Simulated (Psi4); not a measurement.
# The cost of calculations on ZnH2O2

ZnH2O2 (SMILES [OH][Zn][OH]) has 5 atoms, and is taken here as neutral and with spin multiplicity 3, which need not be its ground state. A run at the B3LYP/def2-SVPD level (96 basis functions) needed 21 s in Psi4, on 1 thread of an Intel Xeon 6975P-C (Granite Rapids).

Neighbour distances: Zn–O 1.77 Å, O–H 0.96 Å. Single points, run with Psi4 1.11. Settings: def2-SVPD (96 functions); unrestricted. Each run used 1 thread of an Intel Xeon 6975P-C (Granite Rapids).
- revPBE (also forces): 55 s; energy −1930.38421 hartree, dipole 0.64 D
- r²SCAN: 99 s; energy −1930.46017 hartree, dipole 0.48 D
- B3LYP: 21 s; energy −1930.59048 hartree, dipole 0.74 D
- PBE0 (also forces): 26 s; energy −1930.12546 hartree, dipole 0.51 D

No ratio to revPBE is drawn for r²SCAN, B3LYP or PBE0, since the runs differ in settings.

The B3LYP run was launched with `python run.py`.

Each time is the wall time of a single run on a shared host, where other jobs can slow it. The results hold for the settings shown, and need not be converged.
